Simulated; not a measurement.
# What r²SCAN and CCSD(T) cost for CH6Cl2GeSi

CH6Cl2GeSi (SMILES C[SiH](Cl)[GeH2][Cl]) has 11 atoms, and is taken here as neutral and with spin multiplicity 1. A run at the CCSD(T)/def2-SVP level (130 basis functions) needed 20 s, on 2 threads of an Arm Neoverse V2.

Neighbour distances include: Ge–Cl 2.21 Å, Ge–Si 2.39 Å, Si–Cl 2.09 Å, Si–C 1.87 Å. Single points, computed with an electronic-structure code. Each one ran with 2 threads of an Arm Neoverse V2.

| Method | Basis | Energy (hartree) | Correlation energy (hartree) | Wall time | Notes |
| --- | --- | --- | --- | --- | --- |
| MP2 | def2-TZVPP (289 functions) | −3325.76105 | −0.93215 | 9.9 s | 25 frozen orbitals |
| CCSD(T) | def2-SVP (130 functions) | −3324.91048 | −0.81191 | 20 s | 25 frozen orbitals |

No cost ratio is given, since the runs differ in settings.

Another geometry was used too. Neighbour distances include: Ge–Cl 2.12 Å, Ge–Si 2.37 Å, Si–Cl 2.02 Å, Si–C 1.90 Å. Single point, run with an electronic-structure code. Settings: def2-SVP (130 functions); no search from other starts. r²SCAN-D4 took 4.2 s on 2 threads of an Intel Xeon at 2.7 GHz. Result: energy −3327.93136 hartree.

The CCSD(T)/def2-SVP run was launched with `dft run input.yaml --threads 2 --pin off --max-ram 4350MiB --events-out events.jsonl --progress --plain --runs-dir runs`.

Times are wall-clock times, each measured once on a shared host, where other jobs can slow it. The times of the program are those of a development build of December 2026. Unless noted, its times include a search for a lower state from other starts. Results belong to these settings; their convergence is not shown here.
